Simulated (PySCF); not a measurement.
# How long does CCSD take for C2H2BClO?

C2H2BClO (SMILES C#CB(O)Cl) has 7 atoms, and is taken here as neutral and with spin multiplicity 1. A run at the CCSD/def2-SVPD level (126 basis functions) needed 2.0 min in PySCF, on 1 thread of an Intel Xeon at 2.5 GHz (Skylake/Cascade Lake). Every run below took under five minutes.

Neighbour distances include: B–Cl 1.76 Å, B–O 1.33 Å, C–C 1.20 Å, B–C 1.52 Å. Single points, computed with PySCF 2.14.0. Each run used 1 thread of an Intel Xeon at 2.5 GHz (Skylake/Cascade Lake).

| Method | Basis | Energy (hartree) | Correlation energy (hartree) | HOMO–LUMO gap (eV) | Dipole (D) | Wall time | Notes |
| --- | --- | --- | --- | --- | --- | --- | --- |
| HF | def2-SVP (84 functions) | −635.71962 | – | 13.85 | 0.60 | 15 s | also forces |
| B3LYP | 6-31G* (83 functions) | −637.71971 | – | 6.67 | 0.85 | 58 s | Cartesian functions; also forces |
| PBE0 | def2-SVP (84 functions) | −637.09101 | – | 7.18 | 0.76 | 62 s | also forces |
| CCSD | def2-SVPD (126 functions) | −636.43662 | −0.70365 | – | – | 2.0 min | 9 frozen orbitals |

No ratio to HF/def2-SVP is drawn for B3LYP/6-31G*, PBE0/def2-SVP or CCSD/def2-SVPD, because of different settings or possibly different loads on the hosts.

The CCSD/def2-SVPD run was launched with `OMP_NUM_THREADS=1 python job.py`.

Times are wall-clock times, each measured once on a host shared with other jobs, which makes it rough. The results hold for the settings shown, and need not be converged.
